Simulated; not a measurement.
# Timings for B65N63: PBE, HSE06 and more

The system is a supercell of composition B65N63 with a charge of −2 per cell. A run at the HSE06 level (128 atoms, 1×1×1 shifted k mesh) took 23 s, on one NVIDIA H100 GPU and 4 threads of an AMD EPYC 7R13 (Zen 3), building on an earlier run. Every run below took under a minute.

Cell: 128 atoms, edges of 9.953, 9.953 and 12.991 Å, angles of 90°, 90° and 120°, 8.71 Å³ per atom. Single points with forces, computed with an electronic-structure code. Settings: no spin polarisation. Hardware for each run: one NVIDIA H100 GPU and 4 threads of an AMD EPYC 7R13 (Zen 3).

| Method | Basis | k mesh | Gap (eV) | Largest force (eV/Å) | Wall time | Notes |
| --- | --- | --- | --- | --- | --- | --- |
| PBE | PAW (an earlier set), 420 eV | 2×2×2 shifted | 1.86 | 0.121 | 21 s | started from an earlier run; also populations and analysis of states |
| r²SCAN | PAW (an earlier set), 500 eV | 1×1×1 shifted | 2.27 | 0.192 | 8.0 s |  |
| HSE06 | PAW (an earlier set), 420 eV | 1×1×1 shifted | 2.84 | 0.207 | 23 s | started from an earlier run; also populations and analysis of states |

No ratio to PBE is drawn for r²SCAN or HSE06, since the runs differ in settings.

Each time is the wall time of a single run on a shared host, where other jobs can slow it. Other jobs may have used the GPU too. The times of the program are those of a development build of December 2026. Gaps lie between the cell's highest filled and lowest empty level on the k mesh. The 1×1×1 mesh is coarse, and a denser one would cost more. The results hold for the settings shown, and need not be converged.
